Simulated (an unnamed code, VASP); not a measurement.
# Li3Ge: results and run times by method

The system is a crystal of composition Li3Ge. A relaxation of cell and atoms at the r²SCAN level (4 atoms, 12×12×12 k mesh) took 43 s in the unnamed code, on 1 thread of an Arm Neoverse V1.

Starting cell: 4 atoms, space group Fm-3m, edges of 4.558 Å, angles of 60°, 16.74 Å³ per atom. Relaxation of cell and atoms, run with the unnamed code. Settings: plane waves to 500 eV with PAW; a 12×12×12 k mesh; no spin polarisation. r²SCAN took 43 s on 1 thread of an Arm Neoverse V1. Result: relaxed volume 14.93 Å³/atom, no gap.

Another cell: 4 atoms, space group Fm-3m, edges of 4.358 Å, angles of 60°, 14.63 Å³ per atom. Single point, run with VASP 6.6.1. Settings: plane waves to 520 eV with PAW (Ge_d, Li_sv); a 7×7×7 k mesh; no spin polarisation; PBE. Result: no gap.

The r²SCAN run was launched with `dft run input.yaml --threads 1 --pin off --max-ram 2560MiB --backend cpu --events-out ev --progress --plain --runs-dir out`.

Each time is the wall time of a single run on a host shared with other jobs, which makes it rough. The unnamed code was a development build of December 2026, and later builds may differ in speed. Results belong to these settings; their convergence is not shown here.
